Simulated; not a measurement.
# AlSi2NH7O2F at 2 levels of theory: results, times and hardware

AlSi2NH7O2F has 14 atoms, and is taken here as neutral and with spin multiplicity 1. A geometry optimisation at the PBE0-D4/6-31G level (89 basis functions) took 3.5 min, on 1 thread of an Arm Neoverse V2.

Neighbour distances at the start include: Al–Si 2.36 to 2.89 Å, Si–F 1.66 Å, Si–O 1.69 to 1.72 Å, Si–N 1.80 Å. Geometry optimisations, computed with an electronic-structure code. Settings: 6-31G (89 functions).
- CAM-B3LYP-D4: 2.1 min on 2 threads of an Arm Neoverse V2; energy −1130.58865 hartree, dipole 1.42 D
- PBE0-D4: 3.5 min on 1 thread of an Arm Neoverse V2; energy −1129.99566 hartree, dipole 1.41 D

No ratio is drawn from the two times, since the runs differ in hardware.

The PBE0-D4 run was launched with `dft run input.yaml --threads 1 --pin off --max-ram 2048MiB --backend cpu --events-out ev --progress --plain --runs-dir out`.

Each time is the wall time of a single run on a host shared with other jobs, which makes it rough. The program was a development build of December 2026, and later builds may differ in speed. Unless noted, its times include a search for a lower state from other starts. The results hold for the settings shown, and need not be converged.
